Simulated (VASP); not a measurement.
# What LDA and r²SCAN cost for Al8SiAs6

The system is a supercell of composition Al8SiAs6. A run at the r²SCAN level (15 atoms, 2×2×2 shifted k mesh) took 3.4 min in VASP, with 1 MPI rank on an Intel Xeon.

Cell: 15 atoms, edges of 8.008, 6.935 and 6.579 Å, angles of 90°, 24.36 Å³ per atom. Single points with forces and stress, computed with VASP 6.6.1. Settings: a 2×2×2 shifted k mesh; no spin polarisation. Each one ran with 1 MPI rank on an Intel Xeon.

| Method | Basis | Gap (eV) | Pressure (GPa) | Largest force (eV/Å) | Wall time |
| --- | --- | --- | --- | --- | --- |
| LDA | PAW (Al, As, Si), 400 eV | 1.17 | −2.4 | 0.734 | 43 s |
| PBEsol | PAW (Al, As, Si), 400 eV | 1.22 | −1.0 | 0.790 | 60 s |
| r²SCAN | PAW (Al, As, Si), 440 eV | 1.45 | −1.1 | 0.807 | 3.4 min |

No ratio to LDA is drawn for r²SCAN, since the runs differ in settings. The forces show that the atoms are well away from equilibrium. The time of r²SCAN includes a first step with PBE, which took 59 s.

Each step of the r²SCAN run was launched with `mpirun -np 1 vasp_std > vasp.out`.

Each time is the wall time of a single run on a host shared with other jobs, which makes it rough. Gaps lie between the cell's highest filled and lowest empty level on the k mesh. Results belong to these settings; their convergence is not shown here.
